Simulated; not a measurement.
# What r²SCAN and CCSD(T) cost for GaSiN2H7O

GaSiN2H7O (SMILES N[SiH](N)[O][GaH2]) has 12 atoms, and is taken here as neutral and with spin multiplicity 1. A run at the CCSD(T)/def2-SVP level (127 basis functions) needed 29 s, on 2 threads of an Arm Neoverse V2.

Neighbour distances include: Ga–O 1.78 Å, Si–O 1.66 Å, Si–N 1.72 to 1.73 Å, Ga–H 1.56 to 1.57 Å. Single points, computed with an electronic-structure code. Each one ran with 2 threads of an Arm Neoverse V2.
- PBE0 (def2-SVPD, 181 functions; also forces): 9.0 s; energy −2402.36502 hartree, HOMO–LUMO gap 6.13 eV, dipole 1.05 D
- MP2 (def2-TZVPP, 281 functions; 17 frozen orbitals): 11 s; energy −2401.28127 hartree, correlation energy −1.01929 hartree
- CCSD(T) (def2-SVP, 127 functions; 17 frozen orbitals): 29 s; energy −2400.56045 hartree, correlation energy −0.89336 hartree

No ratio to PBE0/def2-SVPD is drawn for MP2/def2-TZVPP or CCSD(T)/def2-SVP, since the runs differ in settings.

Another geometry was used too. Neighbour distances include: Ga–O 1.72 Å, Si–O 1.65 Å, Si–N 1.72 Å, Ga–H 1.55 Å. Single point, computed with an electronic-structure code. Settings: def2-SVP (127 functions); no search from other starts. r²SCAN-D4 took 3.3 s on 2 threads of an Arm Neoverse V2. Result: energy −2402.78954 hartree, HOMO–LUMO gap 4.44 eV.

The CCSD(T)/def2-SVP run was launched with `dft run input.yaml --threads 2 --pin off --max-ram 6090MiB --events-out events.jsonl --progress --plain --runs-dir runs`.

Times are wall-clock times, each measured once on a host shared with other jobs, which makes it rough. The times of the program are those of a development build of December 2026. Unless noted, its times include a search for a lower state from other starts. Results belong to these settings; their convergence is not shown here.
